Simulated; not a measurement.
Cs8Ca7GaF24: results and run times by method

The system is a supercell of composition Cs8Ca7GaF24 with a charge of +1 per cell. A run at the HSE06 level (40 atoms, 1×1×1 shifted k mesh) took 2.0 min, on 7 threads of an Arm Neoverse V2.

Cell: 40 atoms, edges of 8.989 Å, angles of 90°, 18.16 Å³ per atom. Single point with forces, populations and analysis of states, run with an electronic-structure code. Settings: plane waves to 420 eV with PAW; a 1×1×1 shifted k mesh; no spin polarisation; symmetry off. HSE06 took 2.0 min on 7 threads of an Arm Neoverse V2. Result: gap 8.94 eV, largest force 0.164 eV/Å.

Starting cell: 40 atoms, edges of 8.989 Å, angles of 90°, 18.16 Å³ per atom. Its atoms' positions may differ from those above. Relaxation of the atoms, computed with an electronic-structure code. Further output: populations. Settings: plane waves to 420 eV with PAW; a 1×1×1 shifted k mesh; no spin polarisation; symmetry off. PBEsol took 25 s on 7 threads of an Arm Neoverse V2. Result: gap 6.59 eV.

The HSE06 run was launched with:
    dft run in.yaml --threads 7 --pin off --max-ram 13300MiB --runs-dir r --events-out ev --progress --plain

Each time is the wall time of a single run on a host shared with other jobs, which makes it rough. The times of the program are those of a development build of December 2026. Gaps lie between the cell's highest filled and lowest empty level on the k mesh. The 1×1×1 mesh is coarse, and a denser one would cost more. The results hold for the settings shown, and need not be converged.
